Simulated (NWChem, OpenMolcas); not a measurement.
# How long does B3LYP take for ReO4?

ReO4 (SMILES [O]=[Re-3](=[O])(=[O])=[O]) has 5 atoms, and is taken here with a charge of −3 and with spin multiplicity 3, which need not be its ground state. A run at the B3LYP/def2-TZVP level (164 basis functions) took 92 s in NWChem, on 1 thread of an Intel Xeon 6975P-C (Granite Rapids).

Neighbour distances: Re–O 1.93 to 1.94 Å. Single point with forces, computed with NWChem 7.3.0. Settings: def2-TZVP (164 functions); unrestricted; core potential. B3LYP took 92 s on 1 thread of an Intel Xeon 6975P-C (Granite Rapids). Result: energy −379.01087 hartree.

The highest filled level lies above zero in at least one run, where the extra charge is then held only by the finite basis.

The geometry is the same as above. Single point, computed with OpenMolcas 26.06. Settings: ANO-RCC-MB (63 functions); restricted open-shell; DKH2; HF. Result: energy −16975.42708 hartree.

The B3LYP/def2-TZVP run was launched with `python run.py`.

Each time is the wall time of a single run on a shared host, where other jobs can slow it. Results belong to these settings; their convergence is not shown here.
